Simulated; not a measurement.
# AlNH at 12 levels of theory: results, times and hardware

AlNH has 3 atoms, and is taken here as neutral and with spin multiplicity 6, which need not be its ground state. A run at the CCSD(T)/def2-QZVPP level (157 basis functions) took 8.5 s, on 4 threads of an Arm Neoverse V2. Every run below took under five minutes.

Neighbour distances: Al–N 1.91 Å, N–H 1.03 Å. Single points, run with an electronic-structure code.

| Method | Basis | Energy (hartree) | Correlation energy (hartree) | Wall time | Hardware | Notes |
| --- | --- | --- | --- | --- | --- | --- |
| PBE | cc-pVDZ (37 functions) | −297.23355 | – | 1.5 s | 1 thread, AMD EPYC 7R13 (Zen 3) | unrestricted |
| r²SCAN | cc-pVDZ (37 functions) | −297.39687 | – | 1.4 s | 1 thread, AMD EPYC 7R13 (Zen 3) | unrestricted |
| HF | cc-pVDZ (37 functions) | −296.72853 | – | 0.33 s | 1 thread, AMD EPYC 7R13 (Zen 3) | unrestricted |
| B3LYP | cc-pVDZ (37 functions) | −297.45289 | – | 1.0 s | 1 thread, AMD EPYC 7R13 (Zen 3) | unrestricted |
| PBE0 | cc-pVDZ (37 functions) | −297.27075 | – | 0.97 s | 1 thread, AMD EPYC 7R13 (Zen 3) | unrestricted |
| ωB97M-V | cc-pVDZ (37 functions) | −297.38886 | – | 4.3 s | 1 thread, AMD EPYC 7R13 (Zen 3) | unrestricted |
| B2PLYP | cc-pVDZ (37 functions) | −297.26780 | – | 1.1 s | 1 thread, AMD EPYC 7R13 (Zen 3) | 6 frozen orbitals; unrestricted |
| RPA@PBE | cc-pVDZ (37 functions) | −296.96442 | −0.24740 | 2.4 s | 1 thread, AMD EPYC 7R13 (Zen 3) | 6 frozen orbitals; unrestricted |
| CCSD(T) | cc-pVDZ (37 functions) | −296.87164 | −0.14311 | 1.3 s | 1 thread, AMD EPYC 7R13 (Zen 3) | 6 frozen orbitals; unrestricted |
| CCSD(T) | def2-QZVPP (157 functions) | −296.95395 | −0.19226 | 8.5 s | 4 threads, Arm Neoverse V2 | 6 frozen orbitals; unrestricted |
| CCSDT(Q) | cc-pVDZ (37 functions) | −296.87225 | −0.14372 | 8.5 s | 1 thread, AMD EPYC 7R13 (Zen 3) | 6 frozen orbitals; unrestricted |
| CCSDTQ | cc-pVDZ (37 functions) | −296.87227 | −0.14373 | 18 s | 1 × NVIDIA H100 + 2 threads, AMD EPYC 7R13 (Zen 3) | 6 frozen orbitals; unrestricted |
| full CI | 6-31G (24 functions) | −296.76225 | – | 73 s | 1 thread, Intel Xeon at 2.5 GHz | 6 frozen orbitals; restricted open-shell |

No ratio to PBE/cc-pVDZ is drawn for the higher levels, because of different hardware or settings or searches for a lower state. CCSDTQ/cc-pVDZ lies 0.63 millihartree below CCSD(T)/cc-pVDZ.

The CCSD(T)/def2-QZVPP run was launched with `dft run in.yaml --threads 4 --pin off --events-out ev --progress --plain --max-ram 9574MiB`.

Each time is the wall time of a single run on a host shared with other jobs, which makes it rough. Other jobs may have used the GPU too. The times of the program are those of a development build of December 2026. Unless noted, its times include a search for a lower state from other starts. The results hold for the settings shown, and need not be converged.
